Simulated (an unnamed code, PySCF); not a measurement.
# How long does CCSD(T) take for C3H9FGe?

C3H9FGe (SMILES C[C](C)(F)[GeH3]) has 14 atoms, and is taken here as neutral and with spin multiplicity 1. A run at the CCSD(T)/def2-SVP level (133 basis functions) finished in 12 s in the unnamed code, on 2 threads of an Intel Xeon 6975P-C (Granite Rapids).

Neighbour distances include: Ge–C 2.01 Å, C–F 1.42 Å, C–C 1.52 Å, Ge–H 1.55 to 1.56 Å. Single points, computed with the unnamed code. Hardware for each run: 2 threads of an Intel Xeon 6975P-C (Granite Rapids).

| Method | Basis | Energy (hartree) | Correlation energy (hartree) | Wall time | Notes |
| --- | --- | --- | --- | --- | --- |
| MP2 | def2-TZVPP (298 functions) | −2294.76479 | −1.04337 | 6.9 s | 13 frozen orbitals |
| CCSD(T) | def2-SVP (133 functions) | −2294.13539 | −0.93201 | 12 s | 13 frozen orbitals |

No cost ratio is given, since the runs differ in settings.

Another geometry was used too. Neighbour distances include: Ge–C 2.00 Å, C–F 1.41 Å, C–C 1.52 Å, Ge–H 1.49 to 1.50 Å. TDDFT calculation with polarisability, run with PySCF 2.14.0 (with in-house routines). Settings: def2-SVPD (193 functions); density fitting; PBE0 (6 singlets and 2 triplets). Result: lowest singlet excitation 7.25 eV, HOMO–LUMO gap 8.37 eV.

Neighbour distances include: Ge–C 2.00 Å, C–F 1.41 Å, C–C 1.52 Å, Ge–H 1.49 to 1.50 Å. Single point, computed with the unnamed code. Settings: def2-SVP (133 functions); no search from other starts. r²SCAN-D4 took 1.2 s on 2 threads of an Intel Xeon 6975P-C (Granite Rapids). Result: energy −2296.01742 hartree, HOMO–LUMO gap 7.36 eV.

The CCSD(T)/def2-SVP run was launched with `dft run input.yaml --threads 2 --pin off --max-ram 5220MiB --events-out events.jsonl --progress --plain --runs-dir runs`.

Times are wall-clock times, each measured once on a shared host, where other jobs can slow it. The unnamed code was a development build of December 2026, and later builds may differ in speed. Unless noted, its times include a search for a lower state from other starts. The results hold for the settings shown, and need not be converged.
